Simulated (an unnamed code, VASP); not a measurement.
# KScS2 at 3 levels of theory: results, times and hardware

The system is a crystal of composition KScS2. A run at the r²SCAN level (8 atoms, 6×6×2 k mesh) finished in 12 s in the unnamed code, on 2 threads of an Arm Neoverse V1.

Cell: 8 atoms, space group P4/nmm, edges of 3.995, 3.995 and 11.751 Å, angles of 90°, 23.44 Å³ per atom. Single points with forces, stress and bands on a path, computed with the unnamed code. Settings: a 6×6×2 k mesh; no spin polarisation. Hardware for each run: 2 threads of an Arm Neoverse V1.

| Method | Basis | Gap (eV) | Pressure (GPa) | Largest force (eV/Å) | Wall time |
| --- | --- | --- | --- | --- | --- |
| PBE | PAW, 420 eV | 0.58 | 0.7 | 0.072 | 5.7 s |
| r²SCAN | PAW, 500 eV | 0.84 | 0.0 | 0.002 | 12 s |

No ratio is drawn from the two times, since the runs differ in settings.

Starting cell: 8 atoms, space group P4/nmm, edges of 3.938, 3.938 and 11.685 Å, angles of 90°, 22.65 Å³ per atom. Relaxation of cell and atoms, run with VASP 6.6.1. Settings: plane waves to 600 eV with PAW (K_sv, S, Sc_sv); a 6×6×2 k mesh; no spin polarisation; r²SCAN+rVV10 with 1 MPI rank on an Intel Xeon. Result: relaxed volume 23.12 Å³/atom, gap 0.76 eV.

r²SCAN+rVV10 includes a first step with PBE.

The r²SCAN run was launched with `dft run input.yaml --threads 2 --pin off --max-ram 3686MiB --backend cpu --events-out ev --progress --plain --runs-dir out`.

Times are wall-clock times, each measured once on a shared host, where other jobs can slow it. The times of the unnamed code are those of a development build of December 2026. Gaps are read on the k mesh, which can miss the band edges. Results belong to these settings; their convergence is not shown here.
